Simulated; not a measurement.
# Timings for C2H7Sn: r²SCAN and PBE0

C2H7Sn (SMILES [CH3][SnH+][CH3]) has 10 atoms, and is taken here with a charge of +1 and with spin multiplicity 3, which need not be its ground state. A run at the PBE0/def2-TZVPD level (193 basis functions) took 12 s, on 2 threads of an Arm Neoverse V1. Every run below took under a minute.

Neighbour distances: Sn–C 2.16 Å, Sn–H 1.73 Å, C–H 1.10 to 1.11 Å. Single point, run with an electronic-structure code. Settings: def2-TZVPD (193 functions); unrestricted; core potential. PBE0 took 12 s on 2 threads of an Arm Neoverse V1. Result: energy −294.22526 hartree.

Another geometry was used too. Neighbour distances: Sn–C 2.20 Å, Sn–H 1.75 Å, C–H 1.09 Å. Single point, run with an electronic-structure code. Settings: def2-SVP (89 functions); unrestricted; no search from other starts; core potential. r²SCAN-D4 took 3.9 s on 2 threads of an Arm Neoverse V1. Result: energy −294.24448 hartree.

The PBE0/def2-TZVPD run was launched with `dft run input.yaml --threads 2 --pin off --max-ram 4350MiB --events-out events.jsonl --progress --plain --runs-dir runs`.

Times are wall-clock times, each measured once on a host shared with other jobs, which makes it rough. The times of the program are those of a development build of December 2026. Unless noted, its times include a search for a lower state from other starts. Results belong to these settings; their convergence is not shown here.
